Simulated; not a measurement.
# The cost of calculations on C2B8

C2B8 has 10 atoms, and is taken here as neutral and with spin multiplicity 1. A run at the CCSD(T)/def2-SVP level (140 basis functions) took 19 s, on 4 threads of an Arm Neoverse V1, building on an earlier run. Every run below took under a minute.

Neighbour distances: C–C 1.37 Å, B–C 1.40 to 1.68 Å, B–B 1.54 to 1.87 Å. Single points, computed with an electronic-structure code. Settings: no search from other starts; started from an earlier run. Each run used 4 threads of an Arm Neoverse V1.
- LDA (def2-TZVP, 310 functions): 2.3 s; energy −271.95593 hartree, HOMO–LUMO gap 1.79 eV
- PBE-D4 (def2-TZVP, 310 functions; also forces): 4.6 s; energy −274.44070 hartree, HOMO–LUMO gap 1.87 eV, dipole 1.27 D
- r²SCAN-D4 (def2-TZVP, 310 functions): 7.5 s; energy −274.66007 hartree, HOMO–LUMO gap 2.12 eV
- HSE06-D4 (def2-TZVP, 310 functions): 6.5 s; energy −274.44240 hartree, HOMO–LUMO gap 2.62 eV
- PBE0-D4 (def2-TZVP, 310 functions): 6.0 s; energy −274.45964 hartree, HOMO–LUMO gap 3.36 eV
- CCSD(T) (def2-SVP, 140 functions; 10 frozen orbitals): 19 s; energy −273.63595 hartree, correlation energy −0.99777 hartree

No ratio to PBE-D4/def2-TZVP is drawn for the higher levels, since the runs differ in settings.

The CCSD(T)/def2-SVP run was launched with `dft run in.yaml --threads 4 --pin off --events-out ev --progress --plain --max-ram 4787MiB`.

Each time is the wall time of a single run on a host shared with other jobs, which makes it rough. The program was a development build of December 2026, and later builds may differ in speed. The results hold for the settings shown, and need not be converged.
